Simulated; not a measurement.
# C2H4Zn at 2 levels of theory: results, times and hardware

C2H4Zn has 7 atoms, and is taken here with a charge of +1 and with spin multiplicity 2. A run at the r²SCAN-D4/def2-SVP level (79 basis functions) took 4.8 s, on 1 thread of an Arm Neoverse V1. Every run below took under ten seconds.

Neighbour distances: Zn–C 2.01 Å, C–C 1.23 Å, Zn–H 1.47 Å, C–H 1.08 Å. No bond of normal length joins C2H2Zn, H and H, which come within 0.93 Å. Single points, run with an electronic-structure code. Settings: unrestricted. Each run used 1 thread of an Arm Neoverse V1.
- r²SCAN-D4 (def2-SVP, 79 functions; no search from other starts): 4.8 s; energy −1857.13866 hartree
- HF (STO-3G, 32 functions): 5.1 s; energy −1834.13615 hartree

No cost ratio is given, since the runs differ in settings. ⟨S²⟩ of the unrestricted determinant reaches 1.72, against 0.75 for a pure spin state.

The r²SCAN-D4/def2-SVP run was launched with `dft run input.yaml --threads 1 --pin off --max-ram 2610MiB --events-out events.jsonl --progress --plain --runs-dir runs`.

Each time is the wall time of a single run on a shared host, where other jobs can slow it. The program was a development build of December 2026, and later builds may differ in speed. Unless noted, its times include a search for a lower state from other starts. Results belong to these settings; their convergence is not shown here.
